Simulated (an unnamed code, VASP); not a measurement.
HfSi2 at 5 levels of theory: results, times and hardware

The system is a crystal of composition HfSi2. A run at the PBE0 level (6 atoms, 6×6×6 k mesh) finished in the unnamed code, on 4 threads of an Arm Neoverse V1.

Starting cell: 6 atoms, space group Cmcm, edges of 7.520, 7.520 and 3.649 Å, angles of 90°, 90° and 151.9°, 16.18 Å³ per atom. Relaxations of cell and atoms, run with VASP 6.6.1. Settings: a 10×10×10 k mesh; no spin polarisation.

Method  Basis                    Relaxed volume (Å³/atom)  Gap (eV)  Wall time  Hardware
LDA     PAW (Hf_pv, Si), 600 eV  15.58                     none      45 min     1 MPI rank, Intel Xeon Platinum 8488C (Sapphire Rapids)
PBEsol  PAW (Hf_pv, Si), 600 eV  15.90                     none      43 min     1 MPI rank, Intel Xeon Platinum 8488C (Sapphire Rapids)
r²SCAN  PAW (Hf_pv, Si), 550 eV  16.18                     none      69 min     4 MPI ranks, virtual AMD Turin

No ratio to LDA is drawn for r²SCAN, since the runs differ in hardware and settings. The time of r²SCAN includes a first relaxation with PBE, which took 15 min. A busy host probably lengthened the runs of PBEsol and r²SCAN.

Another cell: 6 atoms, space group Cmcm, edges of 7.464, 7.464 and 3.644 Å, angles of 90°, 90° and 151.3°, 16.23 Å³ per atom. Single points with forces, stress, populations and fields on a grid, computed with the unnamed code. Settings: plane waves to 420 eV with PAW; a 6×6×6 k mesh; no spin polarisation. Each run used 4 threads of an Arm Neoverse V1.

Method  Gap (eV)  Pressure (GPa)  Largest force (eV/Å)  Notes
PBE     none      1.3             0.012
PBE0    none      −0.9            0.091                 also DOS

The PBE0 run was launched with:
    dft run input.yaml --threads 4 --pin off --max-ram 8192MiB --backend cpu --events-out ev --progress --plain --runs-dir out

Each time is the wall time of a single run on a host shared with other jobs, which makes it rough. The results hold for the settings shown, and need not be converged.
